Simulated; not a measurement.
# Timings for PmAs: PBE and r²SCAN

The system is a crystal of composition PmAs. A run at the r²SCAN level (2 atoms, 10×10×10 k mesh) took 12 min, on 2 threads of an Arm Neoverse V1.

Cell: 2 atoms, space group Fm-3m, edges of 4.261 Å, angles of 60°, 27.35 Å³ per atom. Single points with forces, stress and populations, run with an electronic-structure code. Settings: plane waves to 600 eV with PAW; spin-polarised. Each run used 2 threads of an Arm Neoverse V1.

| Method | k mesh | Gap (eV) | Pressure (GPa) | Net moment (μB) | Wall time |
| --- | --- | --- | --- | --- | --- |
| PBE | 6×6×6 | none | 0.0 | 4.04 | 35 s |
| r²SCAN | 10×10×10 | none | −0.8 | 4.00 | 12 min |

No ratio is drawn from the two times, since the runs differ in settings.

The r²SCAN run was launched with `dft run input.yaml --threads 2 --pin off --max-ram 2662MiB --backend cpu --events-out ev --progress --plain --runs-dir out`.

Times are wall-clock times, each measured once on a shared host, where other jobs can slow it. The program was a development build of December 2026, and later builds may differ in speed. With spin, its times can include a search for a lower state. Some runs may not have reached the lowest state. The results hold for the settings shown, and need not be converged.
